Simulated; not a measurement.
# Timings for CH4AlNS: PBE, CCSD(T) and more

CH4AlNS (SMILES [SH][Al]1[CH2][NH]1) has 8 atoms, and is taken here as neutral and with spin multiplicity 1. A run at the CCSD(T)/def2-TZVPP level (202 basis functions) took 41 s, on 2 threads of an AMD EPYC 7B13 (Zen 3). Every run below took under a minute.

Neighbour distances include: Al–S 2.17 Å, Al–N 1.72 Å, Al–C 1.91 Å, C–N 1.51 Å. Single points, run with an electronic-structure code. Settings: def2-TZVPP (202 functions). Each one ran with 2 threads of an AMD EPYC 7B13 (Zen 3).
- PBE-D4: 1.9 s; energy −735.52743 hartree
- r²SCAN-D4: 3.7 s; energy −735.84142 hartree
- B3LYP-D4: 2.5 s; energy −735.99891 hartree
- PBE0-D4: 2.8 s; energy −735.58722 hartree, HOMO–LUMO gap 5.57 eV
- ωB97M-V: 7.0 s; energy −735.86987 hartree
- CCSD(T) (12 frozen orbitals): 41 s; energy −734.84415 hartree, correlation energy −0.69408 hartree

On like hardware and at like settings, r²SCAN-D4 took about 2.0 times as long as PBE-D4, ωB97M-V about 3.8 times and CCSD(T) about 22 times.

The CCSD(T) run was launched with `dft run in.yaml --threads 2 --pin off --events-out ev --progress --plain --max-ram 4352MiB`.

Each time is the wall time of a single run on a host shared with other jobs, which makes it rough. The times of the program are those of a development build of December 2026. Unless noted, its times include a search for a lower state from other starts. Results belong to these settings; their convergence is not shown here.
